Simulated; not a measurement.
# Timings for Y2HgTl: PBE and r²SCAN

The system is a crystal of composition Y2HgTl. A relaxation of cell and atoms at the r²SCAN level (4 atoms, 12×12×12 k mesh) finished in 48 s, on 1 thread of an Intel Xeon 6975P-C (Granite Rapids). Every run below took under a minute.

Starting cell: 4 atoms, space group Fm-3m, edges of 5.289 Å, angles of 60°, 26.15 Å³ per atom. Relaxations of cell and atoms, computed with an electronic-structure code. Settings: a 12×12×12 k mesh; no spin polarisation.

| Method | Basis | Relaxed volume (Å³/atom) | Gap (eV) | Wall time | Hardware |
| --- | --- | --- | --- | --- | --- |
| PBE | PAW, 420 eV | 26.72 | none | 56 s | 1 thread, Intel Xeon Platinum 8259CL (Cascade Lake) |
| r²SCAN | PAW, 500 eV | 26.25 | none | 48 s | 1 thread, Intel Xeon 6975P-C (Granite Rapids) |

No ratio is drawn from the two times, since the runs differ in hardware and settings.

The r²SCAN run was launched with `dft run input.yaml --threads 1 --pin off --max-ram 2560MiB --backend cpu --events-out ev --progress --plain --runs-dir out`.

Each time is the wall time of a single run on a shared host, where other jobs can slow it. The times of the program are those of a development build of December 2026. Results belong to these settings; their convergence is not shown here.
